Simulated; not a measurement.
Timings for CH2GeSn: HF and r²SCAN

CH2GeSn (SMILES [CH2]=[Sn]=[Ge]) has 5 atoms, and is taken here as neutral and with spin multiplicity 3, which need not be its ground state. A run at the r²SCAN-D4/def2-SVP level (82 basis functions) needed 2.2 s, on 2 threads of an Intel Xeon Platinum 8259CL (Cascade Lake). Every run below took under ten seconds.

Neighbour distances: Sn–Ge 2.46 Å, Sn–C 2.04 Å, C–H 1.08 Å. Single points, run with an electronic-structure code. Settings: unrestricted. Each run used 2 threads of an Intel Xeon Platinum 8259CL (Cascade Lake).

Method     Basis                    Energy (hartree)  Wall time  Notes
r²SCAN-D4  def2-SVP (82 functions)  −2330.26777       2.2 s      no search from other starts; core potential
HF         STO-3G (52 functions)    −8053.46210       8.1 s

No ratio is drawn from the two times, since the runs differ in settings. ⟨S²⟩ of the unrestricted determinant reaches 2.57, against 2.00 for a pure spin state.

The r²SCAN-D4/def2-SVP run was launched with:
    dft run input.yaml --threads 2 --pin off --max-ram 4350MiB --events-out events.jsonl --progress --plain --runs-dir runs

Times are wall-clock times, each measured once on a host shared with other jobs, which makes it rough. The times of the program are those of a development build of December 2026. Unless noted, its times include a search for a lower state from other starts. Results belong to these settings; their convergence is not shown here.
